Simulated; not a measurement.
# How long does PBE0 take for C5H12O2Sn?

C5H12O2Sn has 20 atoms, and is taken here as neutral and with spin multiplicity 3, which need not be its ground state. A run at the PBE0-D4/def2-TZVP level (339 basis functions) finished in 64 s, on 4 threads of an Intel Xeon at 2.5 GHz.

Neighbour distances include: Sn–O 2.11 Å, Sn–C 2.15 to 2.16 Å, C–O 1.23 to 1.31 Å, C–C 1.51 Å. Single points, run with an electronic-structure code. Settings: def2-TZVP (339 functions); unrestricted; no search from other starts; core potential. Hardware for each run: 4 threads of an Intel Xeon at 2.5 GHz.

| Method | Energy (hartree) | Wall time | Notes |
| --- | --- | --- | --- |
| PBE-D4 | −562.08287 | 45 s | started from an earlier run |
| r²SCAN-D4 | −562.39733 | 31 s | started from an earlier run |
| PBE0-D4 | −562.11561 | 64 s |  |

No ratio to PBE-D4 is drawn for r²SCAN-D4 or PBE0-D4, because of different settings or a start from an earlier run.

The PBE0-D4 run was launched with `dft run in.yaml --threads 4 --pin off --events-out ev --progress --plain --max-ram 4787MiB`.

Each time is the wall time of a single run on a host shared with other jobs, which makes it rough. The program was a development build of December 2026, and later builds may differ in speed. Results belong to these settings; their convergence is not shown here.
